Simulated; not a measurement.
# How long does CCSD(T) take for C2H5BrOSi?

C2H5BrOSi (SMILES O=C([SiH3])CBr) has 10 atoms, and is taken here as neutral and with spin multiplicity 1. A run at the CCSD(T)/def2-TZVPP level (253 basis functions) needed 4.5 min, on 4 threads of an Arm Neoverse V1. Every run below took under five minutes.

Neighbour distances include: C–Br 1.94 Å, Si–C 1.94 Å, C–O 1.21 Å, C–C 1.51 Å. Single points, run with an electronic-structure code. Each run used 4 threads of an Arm Neoverse V1.

| Method | Basis | Energy (hartree) | Correlation energy (hartree) | HOMO–LUMO gap (eV) | Dipole (D) | Wall time | Notes |
| --- | --- | --- | --- | --- | --- | --- | --- |
| BLYP-D4 | def2-TZVPP (253 functions) | −3018.13459 | – | 3.03 | – | 2.6 s |  |
| revPBE-D4 | def2-TZVPP (253 functions) | −3017.83940 | – | 3.00 | – | 2.5 s |  |
| B97M-V | def2-TZVPP (253 functions) | −3017.58074 | – | 3.66 | – | 12 s |  |
| r²SCAN-D4 | def2-TZVPP (253 functions) | −3018.01492 | – | 3.42 | 1.76 | 6.0 s | also forces |
| HSE06-D4 | def2-TZVPP (253 functions) | −3017.53874 | – | 4.72 | – | 4.5 s |  |
| LC-ωPBE | def2-TZVPP (253 functions) | −3017.59240 | – | 10.61 | – | 3.5 s |  |
| PBE0-D4 | def2-TZVPP (253 functions) | −3017.54933 | – | 5.51 | – | 4.0 s |  |
| B2PLYP | def2-TZVPP (253 functions) | −3017.51558 | – | – | – | 7.5 s | 17 frozen orbitals |
| MP2 | def2-QZVPP (480 functions) | −3016.29678 | −1.32280 | – | – | 32 s | 17 frozen orbitals |
| RPA@PBE | def2-TZVPP (253 functions) | −3016.37827 | −1.53974 | – | – | 7.5 s | 17 frozen orbitals |
| CCSD(T) | def2-TZVPP (253 functions) | −3015.94267 | −1.03398 | – | – | 4.5 min | 17 frozen orbitals |

At the same numerical settings on the same kind of machine, B2PLYP/def2-TZVPP took about 2.9 times as long as BLYP-D4/def2-TZVPP, RPA@PBE/def2-TZVPP about 2.9 times and CCSD(T)/def2-TZVPP about 110 times. No ratio to BLYP-D4/def2-TZVPP is drawn for r²SCAN-D4/def2-TZVPP or MP2/def2-QZVPP, since the runs differ in settings.

The CCSD(T)/def2-TZVPP run was launched with `dft run in.yaml --threads 4 --pin off --events-out ev --progress --plain --max-ram 10444MiB`.

Each time is the wall time of a single run on a host shared with other jobs, which makes it rough. The program was a development build of December 2026, and later builds may differ in speed. Unless noted, its times include a search for a lower state from other starts. The results hold for the settings shown, and need not be converged.
